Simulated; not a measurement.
# Timings for CH3ClOSi2: PBE, PBE0 and more

CH3ClOSi2 (SMILES O=C1[SiH2][SiH]1Cl) has 8 atoms, and is taken here as neutral and with spin multiplicity 1. A geometry optimisation at the PBE0/def2-SVP level (97 basis functions) finished in 45 s, on 2 threads of an Intel Xeon Platinum 8375C (Ice Lake).

Neighbour distances at the start include: Si–Cl 2.07 Å, Si–Si 2.75 Å, Si–C 1.66 to 1.71 Å, C–O 1.28 Å. Geometry optimisations, run with an electronic-structure code. Settings: def2-SVP (97 functions).
- PBE-D4: 33 s on 2 threads of an AMD EPYC 9R14 (Zen 4); energy −1153.25132 hartree, dipole 1.98 D
- r²SCAN-D4: 48 s on 2 threads of an Intel Xeon 6975P-C (Granite Rapids); energy −1153.70796 hartree, dipole 2.32 D

No ratio is drawn from the two times, since the runs differ in hardware and settings.

Neighbour distances at the start include: Si–Cl 2.07 Å, Si–Si 2.75 Å, Si–C 1.66 to 1.71 Å, C–O 1.28 Å. Geometry optimisation, run with an electronic-structure code. Settings: def2-SVP (97 functions). PBE0 took 45 s on 2 threads of an Intel Xeon Platinum 8375C (Ice Lake). Result: energy −1153.35277 hartree, dipole 1.84 D.

The PBE0 run was launched with `dft run input.yaml --threads 2 --pin off --max-ram 3072MiB --backend cpu --events-out ev --progress --plain --runs-dir out`.

Times are wall-clock times, each measured once on a host shared with other jobs, which makes it rough. The program was a development build of December 2026, and later builds may differ in speed. Unless noted, its times include a search for a lower state from other starts. The results hold for the settings shown, and need not be converged.
